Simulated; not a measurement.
# The cost of calculations on CH5FSSi

CH5FSSi (SMILES FC[SiH2]S) has 9 atoms, and is taken here as neutral and with spin multiplicity 3, which need not be its ground state. A run at the HSE06-D3(BJ)-ATM/def2-mTZVPP level (122 basis functions) finished in 7.5 s, on 2 threads of an Arm Neoverse V2.

Neighbour distances include: Si–S 2.13 Å, Si–C 1.89 Å, C–F 1.39 Å, S–H 1.34 Å. Single points with forces, computed with an electronic-structure code. Settings: unrestricted. Each run used 2 threads of an Arm Neoverse V2.

| Method | Basis | Energy (hartree) | Dipole (D) | Wall time |
| --- | --- | --- | --- | --- |
| LDA | ANO-RCC-VTZP (198 functions) | −826.77142 | 2.52 | 3.4 min |
| PBE | 6-31G (54 functions) | −827.83252 | 1.05 | 2.9 s |

No cost ratio is given, since the runs differ in settings.

Another geometry was used too. Neighbour distances include: Si–S 1.96 Å, Si–C 1.74 Å, C–F 1.28 Å, S–H 1.24 Å. The geometry need not be a minimum. Single point, run with an electronic-structure code. Settings: def2-mTZVPP (122 functions); unrestricted. HSE06-D3(BJ)-ATM took 7.5 s on 2 threads of an Arm Neoverse V2. Result: energy −827.98954 hartree.

The HSE06-D3(BJ)-ATM/def2-mTZVPP run was launched with `dft run in.yaml --threads 2 --pin off --events-out ev --progress --plain --max-ram 4352MiB`.

Each time is the wall time of a single run on a shared host, where other jobs can slow it. The program was a development build of December 2026, and later builds may differ in speed. Unless noted, its times include a search for a lower state from other starts. Results belong to these settings; their convergence is not shown here.
